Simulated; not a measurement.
# How long does CCSD(T) take for C14H18Ru?

C14H18Ru has 33 atoms, and is taken here as neutral and with spin multiplicity 1. A run at the CCSD(T)/def2-SVP level (317 basis functions) needed 34 s, on one NVIDIA H100 GPU and 2 threads of an AMD EPYC 7R13 (Zen 3), building on an earlier run. Every run below took under a minute.

Neighbour distances: Ru–C 2.17 to 2.18 Å, C–C 1.44 to 1.53 Å, C–H 1.09 to 1.10 Å. Single points, computed with an electronic-structure code. Settings: no search from other starts. Each one ran with one NVIDIA H100 GPU and 2 threads of an AMD EPYC 7R13 (Zen 3).

| Method | Basis | Energy (hartree) | Correlation energy (hartree) | HOMO–LUMO gap (eV) | Wall time | Notes |
| --- | --- | --- | --- | --- | --- | --- |
| PBE-D4 | def2-SVP (317 functions) | −638.24960 | – | 3.99 | 2.8 s | core potential; started from an earlier run |
| r²SCAN-D4 | def2-TZVP (582 functions) | −639.24275 | – | 4.36 | 4.9 s | density fitting; core potential; started from an earlier run |
| HF | STO-3G (115 functions) | −4931.92491 | – | 14.24 | 2.7 s |  |
| PBE0-D4 | def2-SVP (317 functions) | −638.28128 | – | 6.43 | 7.0 s | core potential; started from an earlier run |
| MP2 | def2-TZVP (582 functions) | −637.82010 | −2.87837 | – | 4.8 s | 14 frozen orbitals; core potential; started from an earlier run |
| CCSD(T) | def2-SVP (317 functions) | −636.89628 | −2.55818 | – | 34 s | 14 frozen orbitals; core potential; started from an earlier run |

No ratio to PBE-D4/def2-SVP is drawn for the higher levels, because of different settings or a start from an earlier run.

The CCSD(T)/def2-SVP run was launched with `dft run in.yaml --threads 2 --pin off --events-out ev --progress --plain --max-ram 22528MiB --backend cuda --devices 0, --max-vram 18GiB`.

Times are wall-clock times, each measured once on a shared host, where other jobs can slow it. Other jobs may have used the GPU too. The times of the program are those of a development build of December 2026. The results hold for the settings shown, and need not be converged.
